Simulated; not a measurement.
# How long does B2PLYP take for C4H7F?

C4H7F (SMILES C=C(F)CC) has 12 atoms, and is taken here as neutral and with spin multiplicity 3, which need not be its ground state. A run at the B2PLYP/def2-SVP level (105 basis functions) took 2.0 s, on 4 threads of an Arm Neoverse V1. Every run below took under ten seconds.

Neighbour distances: C–F 1.36 Å, C–C 1.32 to 1.52 Å, C–H 1.07 to 1.10 Å. Single point, computed with an electronic-structure code. Settings: def2-SVP (105 functions); unrestricted; no search from other starts. r²SCAN-D4 took 1.9 s on 2 threads of an Intel Xeon Platinum 8375C (Ice Lake). Result: energy −255.96213 hartree.

Another geometry was used too. Neighbour distances: C–F 1.22 Å, C–C 1.38 to 1.51 Å, C–H 0.88 to 1.16 Å. The geometry need not be a minimum. Single point, computed with an electronic-structure code. Settings: def2-SVP (105 functions); unrestricted. B2PLYP (5 frozen orbitals) took 2.0 s on 4 threads of an Arm Neoverse V1. Result: energy −255.74483 hartree.

The B2PLYP run was launched with `dft run in.yaml --threads 4 --pin off --events-out ev --progress --plain --max-ram 10444MiB`.

Times are wall-clock times, each measured once on a shared host, where other jobs can slow it. The times of the program are those of a development build of December 2026. Unless noted, its times include a search for a lower state from other starts. The results hold for the settings shown, and need not be converged.
